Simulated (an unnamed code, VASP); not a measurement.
CsTi3Pb: results and run times by method

The system is a crystal of composition CsTi3Pb. A run at the PBE0 level (5 atoms, 2×2×2 k mesh) finished in 25 min in VASP, with 1 MPI rank on an Intel Xeon 6975P-C (Granite Rapids).

Cell: 5 atoms, space group Pm-3m, edges of 5.093 Å, angles of 90°, 26.43 Å³ per atom. Single points, computed with VASP 6.6.1. Settings: no spin polarisation.

Method  Basis                             k mesh  Gap (eV)  Pressure (GPa)  Wall time  Hardware                                         Notes
PBE     PAW (Cs_sv, Pb_d, Ti_sv), 500 eV  7×7×7   none      10.6            75 s       1 MPI rank, AMD EPYC (Zen 5)                     also fields on a grid
PBE0    PAW (Cs_sv, Pb_d, Ti_sv), 400 eV  2×2×2   none      7.6             25 min     1 MPI rank, Intel Xeon 6975P-C (Granite Rapids)

No cost ratio is given, since the runs differ in hardware and settings. The time of PBE0 includes a first step with PBE, which took 13 s.

Starting cell: 5 atoms, space group Pm-3m, edges of 5.204 Å, angles of 90°, 28.18 Å³ per atom. Relaxation of cell and atoms, run with the unnamed code. Further output: fields on a grid. Settings: plane waves to 500 eV with PAW; a 4×4×4 k mesh; no spin polarisation; r²SCAN. Result: relaxed volume 31.24 Å³/atom, no gap.

Each step of the PBE0 run was launched with:
    mpirun -np 1 vasp_std > vasp.out

Each time is the wall time of a single run on a shared host, where other jobs can slow it. The unnamed code was a development build of December 2026. The 2×2×2 mesh is coarse, and a denser one would cost more. Results belong to these settings; their convergence is not shown here.
